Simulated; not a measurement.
# How long does CCSD(T) take for C3H8BNO?

C3H8BNO (SMILES [BH2-]1[NH2+]C12CCO2) has 14 atoms, and is taken here as neutral and with spin multiplicity 1. A run at the CCSD(T)/def2-SVP level (124 basis functions) finished in 9.9 s, on 2 threads of an Intel Xeon 6975P-C (Granite Rapids). Every run below took under a minute.

Neighbour distances include: C–O 1.42 to 1.45 Å, C–N 1.53 Å, C–C 1.53 to 1.54 Å, B–N 1.64 Å. Single points, computed with an electronic-structure code. Hardware for each run: 2 threads of an Intel Xeon 6975P-C (Granite Rapids).

| Method | Basis | Energy (hartree) | Correlation energy (hartree) | Wall time | Notes |
| --- | --- | --- | --- | --- | --- |
| MP2 | def2-TZVPP (298 functions) | −273.36077 | −1.06133 | 7.2 s | 6 frozen orbitals |
| CCSD(T) | def2-SVP (124 functions) | −272.93379 | −0.94455 | 9.9 s | 6 frozen orbitals |

No ratio is drawn from the two times, since the runs differ in settings.

Another geometry was used too. Neighbour distances include: C–O 1.43 Å, C–N 1.49 Å, C–C 1.52 to 1.53 Å, B–N 1.59 Å. Single point, run with an electronic-structure code. Settings: def2-SVP (124 functions); no search from other starts. r²SCAN-D4 took 1.2 s on 2 threads of an Intel Xeon 6975P-C (Granite Rapids). Result: energy −273.54000 hartree, HOMO–LUMO gap 6.42 eV.

The CCSD(T)/def2-SVP run was launched with `dft run input.yaml --threads 2 --pin off --max-ram 5220MiB --events-out events.jsonl --progress --plain --runs-dir runs`.

Each time is the wall time of a single run on a host shared with other jobs, which makes it rough. The program was a development build of December 2026, and later builds may differ in speed. Unless noted, its times include a search for a lower state from other starts. The results hold for the settings shown, and need not be converged.
